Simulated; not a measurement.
# Timings for C6H24NiO6: PBE, B2PLYP and more

C6H24NiO6 has 37 atoms, and is taken here with a charge of +3 and with spin multiplicity 4, which need not be its ground state. A run at the B2PLYP/def2-TZVP level (561 basis functions) finished in 9.5 s, on one NVIDIA H100 GPU and 2 threads of an AMD EPYC 7R13 (Zen 3), building on an earlier run. Every run below took under ten seconds.

Neighbour distances: Ni–O 2.07 to 2.10 Å, C–O 1.45 Å, O–H 0.98 Å, C–H 1.10 to 1.11 Å. Single points, run with an electronic-structure code. Settings: def2-TZVP (561 functions); unrestricted; no search from other starts; density fitting. Each one ran with one NVIDIA H100 GPU and 2 threads of an AMD EPYC 7R13 (Zen 3).

| Method | Energy (hartree) | Wall time | Notes |
| --- | --- | --- | --- |
| PBE-D4 | −2200.88851 | 6.0 s | started from an earlier run |
| r²SCAN-D4 | −2201.55640 | 7.5 s | started from an earlier run |
| HF | −2196.42577 | 4.1 s | started from an earlier run |
| CAM-B3LYP-D4 | −2201.72340 | 7.5 s | started from an earlier run |
| PBE0-D4 | −2200.89810 | 7.0 s |  |
| B2PLYP | −2201.09615 | 9.5 s | 17 frozen orbitals; started from an earlier run |

No ratio to PBE-D4 is drawn for the higher levels, because of different settings or a start from an earlier run.

The B2PLYP run was launched with `dft run in.yaml --threads 2 --pin off --events-out ev --progress --plain --max-ram 31744MiB --backend cuda --devices 0, --max-vram 18GiB`.

Times are wall-clock times, each measured once on a shared host, where other jobs can slow it. Other jobs may have used the GPU too. The program was a development build of December 2026, and later builds may differ in speed. The results hold for the settings shown, and need not be converged.
